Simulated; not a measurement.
# Timings for Cs6: PBE, PBE0 and more

Cs6 has 6 atoms, and is taken here with a charge of +1 and with spin multiplicity 2. A run at the PBE0/def2-TZVP level (174 basis functions) needed 29 s, on 4 threads of an Arm Neoverse V2, building on an earlier run. Every run below took under five minutes.

Neighbour distances: Cs–Cs 5.16 to 5.48 Å. Single points, run with an electronic-structure code. Settings: def2-TZVP (174 functions); unrestricted; no search from other starts; core potential; started from an earlier run. Each run used 4 threads of an Arm Neoverse V2.
- PBE: 22 s; energy −120.84957 hartree
- r²SCAN: 62 s; energy −120.85058 hartree
- PBE0: 29 s; energy −120.80204 hartree

No ratio to PBE is drawn for r²SCAN or PBE0, because of a start from an earlier run. ⟨S²⟩ of the unrestricted determinant reaches 1.33, against 0.75 for a pure spin state.

The PBE0 run was launched with `dft run in.yaml --threads 4 --pin off --events-out ev --progress --plain --max-ram 3916MiB`.

Times are wall-clock times, each measured once on a host shared with other jobs, which makes it rough. The times of the program are those of a development build of December 2026. The results hold for the settings shown, and need not be converged.
